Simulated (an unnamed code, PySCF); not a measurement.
# The cost of calculations on InSiH4SOF

InSiH4SOF (SMILES [OH][In]([F])[S][SiH3]) has 9 atoms, and is taken here as neutral and with spin multiplicity 1. A run at the CCSD(T)/def2-TZVPP level (252 basis functions) took 4.9 min in the unnamed code, on 4 threads of an Arm Neoverse V1.

Neighbour distances include: In–S 2.34 Å, In–F 1.95 Å, In–O 1.97 Å, Si–S 2.15 Å. Single points, run with the unnamed code. Settings: core potential. Each one ran with 4 threads of an Arm Neoverse V1.

| Method | Basis | Energy (hartree) | Correlation energy (hartree) | HOMO–LUMO gap (eV) | Dipole (D) | Wall time | Notes |
| --- | --- | --- | --- | --- | --- | --- | --- |
| LDA | def2-TZVPP (252 functions) | −1051.45503 | – | 3.50 | – | 1.6 s |  |
| BLYP-D4 | def2-TZVPP (252 functions) | −1055.44563 | – | 3.57 | – | 2.7 s |  |
| B97M-V | def2-TZVPP (252 functions) | −1055.26641 | – | 4.18 | – | 12 s |  |
| r²SCAN-D4 | def2-TZVPP (252 functions) | −1055.44310 | – | 4.20 | 1.76 | 6.5 s | also forces |
| HSE06-D4 | def2-TZVPP (252 functions) | −1055.04344 | – | 5.03 | – | 4.9 s |  |
| PBE0-D4 | def2-TZVPP (252 functions) | −1055.06646 | – | 5.80 | – | 4.3 s |  |
| ωB97X-V | def2-TZVPP (252 functions) | −1055.31309 | – | 10.17 | – | 10 s |  |
| B2PLYP | def2-TZVPP (252 functions) | −1054.93819 | – | – | – | 7.5 s | 16 frozen orbitals |
| MP2 | def2-QZVPP (456 functions) | −1053.88263 | −1.33749 | – | – | 20 s | 16 frozen orbitals |
| RPA@PBE | def2-TZVPP (252 functions) | −1054.10507 | −1.67823 | – | – | 7.0 s | 16 frozen orbitals |
| CCSD(T) | def2-TZVPP (252 functions) | −1053.65657 | −1.14211 | – | – | 4.9 min | 16 frozen orbitals |

With matching settings and hardware, B2PLYP/def2-TZVPP took about 4.6 times as long as LDA/def2-TZVPP, RPA@PBE/def2-TZVPP about 4.2 times and CCSD(T)/def2-TZVPP about 180 times. No ratio to LDA/def2-TZVPP is drawn for r²SCAN-D4/def2-TZVPP or MP2/def2-QZVPP, since the runs differ in settings.

Another geometry was used too. Neighbour distances include: In–S 2.40 Å, In–F 1.99 Å, In–O 1.95 Å, Si–S 2.18 Å. Single points with forces, computed with PySCF 2.14.0. Settings: core potential. Each one ran with 1 thread of an Intel Xeon at 2.7 GHz.

| Method | Basis | Energy (hartree) | Correlation energy (hartree) | HOMO–LUMO gap (eV) | Dipole (D) | Notes |
| --- | --- | --- | --- | --- | --- | --- |
| PBE | def2-TZVP (210 functions) | −1054.99691 | – | 3.42 | 2.14 |  |
| PBE0 | def2-SVPD (161 functions) | −1054.60849 | – | 5.44 | 2.43 |  |
| MP2 | def2-SVPD (161 functions) | −1052.80247 | −0.74242 | – | – | 16 frozen orbitals |

On like hardware and at like settings, MP2/def2-SVPD took about as long as PBE0/def2-SVPD.

The CCSD(T)/def2-TZVPP run was launched with `dft run in.yaml --threads 4 --pin off --events-out ev --progress --plain --max-ram 10444MiB`.

Each time is the wall time of a single run on a host shared with other jobs, which makes it rough. The unnamed code was a development build of December 2026, and later builds may differ in speed. Unless noted, its times include a search for a lower state from other starts. Results belong to these settings; their convergence is not shown here.
